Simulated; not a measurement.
# Ga3O4 at 2 levels of theory: results, times and hardware

The system is a crystal of composition Ga3O4. A run at the r²SCAN level (7 atoms, 12×12×12 k mesh) needed 36 s, on 1 thread of an Intel Xeon 6975P-C (Granite Rapids). Every run below took under five minutes.

Cell: 7 atoms, space group R-3m, edges of 10.773 Å, angles of 17.1°, 13.44 Å³ per atom. Single points with forces and stress, run with an electronic-structure code. Settings: a 12×12×12 k mesh; no spin polarisation. Each one ran with 1 thread of an Intel Xeon 6975P-C (Granite Rapids).
- PBE (plane waves to 420 eV with PAW; also bands on a path, DOS, Bader charges, populations and fields on a grid): 1.7 min; no gap, pressure 0.0 GPa, largest force 0.003 eV/Å
- r²SCAN (plane waves to 500 eV with PAW): 36 s; no gap, pressure −6.0 GPa, largest force 0.355 eV/Å

No ratio is drawn from the two times, since the runs differ in settings.

The r²SCAN run was launched with `dft run input.yaml --threads 1 --pin off --max-ram 2560MiB --backend cpu --events-out ev --progress --plain --runs-dir out`.

Each time is the wall time of a single run on a shared host, where other jobs can slow it. The program was a development build of December 2026, and later builds may differ in speed. The results hold for the settings shown, and need not be converged.
